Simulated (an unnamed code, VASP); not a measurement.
# PbGeS2: results and run times by method

The system is a crystal of composition PbGeS2. A run at the PBE0 level (4 atoms, 4×4×4 k mesh) finished in 2.4 h in VASP, with 1 MPI rank on an AMD EPYC (Zen 5).

Cell: 4 atoms, space group R-3m, edges of 7.018 Å, angles of 33.2°, 23.06 Å³ per atom. Single points with forces and stress, run with VASP 6.6.1. Settings: no spin polarisation.

| Method | Basis | k mesh | Gap (eV) | Pressure (GPa) | Largest force (eV/Å) | Wall time | Hardware |
| --- | --- | --- | --- | --- | --- | --- | --- |
| PBE | PAW (Ge_d, Pb_d, S), 500 eV | 6×6×6 | 0.12 | 1.0 | 0.022 | 3.2 min | 1 MPI rank, Intel Xeon Platinum 8375C (Ice Lake) |
| r²SCAN | PAW (Ge_d, Pb_d, S), 550 eV | 5×5×5 | 0.44 | −0.1 | 0.009 | 6.7 min | 1 MPI rank, AMD EPYC (Zen 5) |
| PBE0 | PAW (Ge_d, Pb_d, S), 410 eV | 4×4×4 | 1.10 | −0.3 | 0.004 | 2.4 h | 1 MPI rank, AMD EPYC (Zen 5) |

No ratio to PBE is drawn for r²SCAN or PBE0, since the runs differ in hardware and settings. The times of r²SCAN and PBE0 include a first step with PBE, which took 96 s and 43 s.

The cell is the same as above. Single points with forces and stress, computed with the unnamed code. Settings: no spin polarisation.

| Method | Basis | k mesh | Gap (eV) | Pressure (GPa) | Largest force (eV/Å) | Notes |
| --- | --- | --- | --- | --- | --- | --- |
| PBE | PAW, 420 eV | 8×8×8 | 0.11 | 1.1 | 0.027 | also bands on a path and fields on a grid |
| r²SCAN | PAW, 500 eV | 6×6×6 | 0.28 | 0.0 | 0.002 | also fields on a grid |
| HSE06 | PAW, 420 eV | 4×4×4 | 0.48 | −0.2 | 0.000 |  |

No ratio to PBE is drawn for r²SCAN or HSE06, since the runs differ in hardware and settings.

Starting cell: 4 atoms, space group R-3m, edges of 7.056 Å, angles of 33.2°, 23.49 Å³ per atom. Relaxation of cell and atoms, run with the unnamed code. Further output: fields on a grid. Settings: plane waves to 500 eV with PAW; a 6×6×6 k mesh; no spin polarisation; r²SCAN. Result: relaxed volume 23.06 Å³/atom, gap 0.28 eV.

Each step of the PBE0 run was launched with `mpirun -np 1 vasp_std > vasp.out`.

Each time is the wall time of a single run on a host shared with other jobs, which makes it rough. The unnamed code was a development build of December 2026. Gaps are read on the k mesh, which can miss the band edges. Results belong to these settings; their convergence is not shown here.
